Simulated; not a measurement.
# How long does HSE06 take for HfSO?

The system is a crystal of composition HfSO. A run at the HSE06 level (6 atoms, 4×4×2 k mesh) needed 63 s, on 4 threads of an Intel Xeon at 2.5 GHz (Skylake/Cascade Lake).

Cell: 6 atoms, space group P4/nmm, edges of 3.569, 3.569 and 6.355 Å, angles of 90°, 13.49 Å³ per atom. Single points with forces and stress, computed with an electronic-structure code. Settings: no spin polarisation.

| Method | Basis | k mesh | Gap (eV) | Pressure (GPa) | Largest force (eV/Å) | Wall time | Hardware | Notes |
| --- | --- | --- | --- | --- | --- | --- | --- | --- |
| PBE | PAW, 420 eV | 6×6×4 | 1.12 | 3.0 | 0.242 | 5.9 s | 4 threads, Intel Xeon at 2.5 GHz (Skylake/Cascade Lake) |  |
| r²SCAN | PAW, 500 eV | 6×6×4 | 1.52 | 0.0 | 0.001 | 7.0 s | 2 threads, Arm Neoverse V2 |  |
| HSE06 | PAW, 420 eV | 4×4×2 | 1.99 | −1.1 | 0.090 | 63 s | 4 threads, Intel Xeon at 2.5 GHz (Skylake/Cascade Lake) | also fields on a grid |
| PBE0 | PAW, 420 eV | 4×4×2 | 2.70 | −1.0 | 0.075 | 31 s | 4 threads, Intel Xeon Platinum 8375C (Ice Lake) | also bands on a path |

No ratio to PBE is drawn for r²SCAN, HSE06 or PBE0, since the runs differ in hardware or settings.

Starting cell: 6 atoms, space group P4/nmm, edges of 3.587, 3.587 and 6.380 Å, angles of 90°, 13.68 Å³ per atom. Relaxations of cell and atoms, computed with an electronic-structure code. Settings: a 6×6×4 k mesh; no spin polarisation. Hardware for each run: 4 threads of an Intel Xeon Platinum 8375C (Ice Lake).

| Method | Basis | Relaxed volume (Å³/atom) | Gap (eV) | Wall time | Notes |
| --- | --- | --- | --- | --- | --- |
| PBEsol | PAW, 420 eV | 13.20 | 0.89 | 13 s | also fields on a grid |
| r²SCAN | PAW, 500 eV | 13.49 | 1.52 | 19 s |  |

No ratio is drawn from the two times, since the runs differ in settings.

The HSE06 run was launched with `dft run input.yaml --threads 4 --pin off --max-ram 4608MiB --backend cpu --events-out ev --progress --plain --runs-dir out`.

Times are wall-clock times, each measured once on a host shared with other jobs, which makes it rough. The program was a development build of December 2026, and later builds may differ in speed. Gaps are read on the k mesh, which can miss the band edges. The results hold for the settings shown, and need not be converged.
